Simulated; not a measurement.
How long does CCSD(T) take for C3H8Mg?

C3H8Mg has 12 atoms, and is taken here with a charge of +1 and with spin multiplicity 2. A run at the CCSD(T)/def2-SVP level (100 basis functions) took 4.3 min, on 1 thread of an Arm Neoverse V1.

Neighbour distances: Mg–C 2.09 to 2.10 Å, C–C 1.53 Å, C–H 1.09 to 1.10 Å. Single points, computed with an electronic-structure code. Settings: unrestricted. Each one ran with 1 thread of an Arm Neoverse V1.

Method   Basis                     Energy (hartree)  Correlation energy (hartree)  Wall time  Notes
PBE      def2-SVP (100 functions)  −318.43543        –                             17 s
revPBE   def2-SVP (100 functions)  −318.65956        –                             17 s
r²SCAN   def2-SVP (100 functions)  −318.62679        –                             36 s
HF       def2-SVP (100 functions)  −317.40733        –                             8.1 s
B3LYP    6-31G* (80 functions)     −318.90849        –                             15 s
MP2      def2-SVP (100 functions)  −317.86023        −0.45290                      8.1 s      4 frozen orbitals
CCSD(T)  def2-SVP (100 functions)  −317.93277        −0.52544                      4.3 min    4 frozen orbitals

No ratio to PBE/def2-SVP is drawn for the higher levels, because of different settings or searches for a lower state. MP2/def2-SVP gives 86 % of the correlation energy of CCSD(T)/def2-SVP.

The CCSD(T)/def2-SVP run was launched with:
    dft run input.yaml --threads 1 --pin off --max-ram 2610MiB --events-out events.jsonl --progress --plain --runs-dir runs

Each time is the wall time of a single run on a host shared with other jobs, which makes it rough. The program was a development build of December 2026, and later builds may differ in speed. Unless noted, its times include a search for a lower state from other starts. The results hold for the settings shown, and need not be converged.
